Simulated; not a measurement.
TeI2 at 7 levels of theory: results, times and hardware

The system is a crystal of composition TeI2. A run at the HSE06 level (6 atoms, 2×2×4 k mesh) finished in 89 s, on 4 threads of an Intel Xeon 6975P-C (Granite Rapids).

Cell: 6 atoms, space group P4_2/mnm, edges of 8.419, 8.419 and 4.086 Å, angles of 90°, 48.27 Å³ per atom. Single points with forces and stress, run with an electronic-structure code. Settings: no spin polarisation.

Method  Basis        k mesh  Gap (eV)  Pressure (GPa)  Largest force (eV/Å)  Wall time  Hardware                                        Notes
PBE     PAW, 420 eV  4×4×6   0.70      1.0             0.097                 11 s       4 threads, Intel Xeon 6975P-C (Granite Rapids)  also bands on a path and fields on a grid
r²SCAN  PAW, 500 eV  2×2×4   1.03      0.5             0.046                 11 s       4 threads, Arm Neoverse N1
HF      PAW, 420 eV  2×2×4   6.85      2.4             0.467                 2.1 min    4 threads, Intel Xeon 6975P-C (Granite Rapids)  also bands on a path and fields on a grid
HSE06   PAW, 420 eV  2×2×4   1.52      0.1             0.287                 89 s       4 threads, Intel Xeon 6975P-C (Granite Rapids)  also bands on a path
PBE0    PAW, 420 eV  2×2×4   2.18      0.1             0.313                 90 s       4 threads, Intel Xeon 6975P-C (Granite Rapids)  also bands on a path and fields on a grid

On like hardware and at like settings, PBE0 took about 0.71 times as long as HF. A ratio under one can come from fewer iterations or a quieter host. No ratio to HF is drawn for HSE06, since the runs differ in settings.

Starting cell: 6 atoms, space group P4_2/mnm, edges of 8.277, 8.277 and 4.072 Å, angles of 90°, 46.49 Å³ per atom. Relaxations of cell and atoms, computed with an electronic-structure code. Settings: a 4×4×6 k mesh; no spin polarisation. Each run used 4 threads of an Intel Xeon 6975P-C (Granite Rapids).

Method        Basis        Relaxed volume (Å³/atom)  Gap (eV)  Wall time
PBE-D4        PAW, 420 eV  46.05                     0.52      16 s
r²SCAN+rVV10  PAW, 500 eV  48.27                     0.85      44 s

No cost ratio is given, since the runs differ in settings.

The HSE06 run was launched with:
    dft run input.yaml --threads 4 --pin off --max-ram 5529MiB --backend cpu --events-out ev --progress --plain --runs-dir out

Each time is the wall time of a single run on a host shared with other jobs, which makes it rough. The times of the program are those of a development build of December 2026. Gaps are read on the k mesh, which can miss the band edges. The results hold for the settings shown, and need not be converged.
